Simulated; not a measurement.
# The cost of calculations on Zr32HO63F

The system is a supercell of composition Zr32HO63F with a charge of +1 per cell. A run at the HSE06 level (97 atoms, 1×1×1 shifted k mesh) finished in 78 s, on one NVIDIA GB200 GPU and 8 threads of an Arm Neoverse V2. Every run below took under five minutes.

Cell: 97 atoms, edges of 10.256, 10.423 and 10.590 Å, angles of 90°, 99.6° and 90°, 11.51 Å³ per atom. Single points with forces, populations and analysis of states, computed with an electronic-structure code. Settings: a 1×1×1 shifted k mesh; spin-polarised; symmetry off. Each one ran with one NVIDIA GB200 GPU and 8 threads of an Arm Neoverse V2.

| Method | Basis | Gap (eV) | Largest force (eV/Å) | Net moment (μB) | Wall time |
| --- | --- | --- | --- | --- | --- |
| r²SCAN | PAW, 500 eV | 0.06 | 0.691 | 0.91 | 8.5 s |
| HSE06 | PAW, 420 eV | 0.25 | 0.813 | 1.00 | 78 s |

No ratio is drawn from the two times, since the runs differ in settings. At one k point in this cell, the results of HSE06 may be off. The forces show that the atoms are well away from equilibrium.

The HSE06 run was launched with `dft run in.yaml --threads 8 --pin off --max-ram 118750MiB --runs-dir r --events-out ev --progress --plain --backend cuda --devices 0, --max-vram 170GiB`.

Times are wall-clock times, each measured once on a host shared with other jobs, which makes it rough. Other jobs may have used the GPU too. The times of the program are those of a development build of December 2026. With spin, its times can include a search for a lower state. Gaps lie between the cell's highest filled and lowest empty level on the k mesh. Some runs may not have reached the lowest state. Results belong to these settings; their convergence is not shown here.
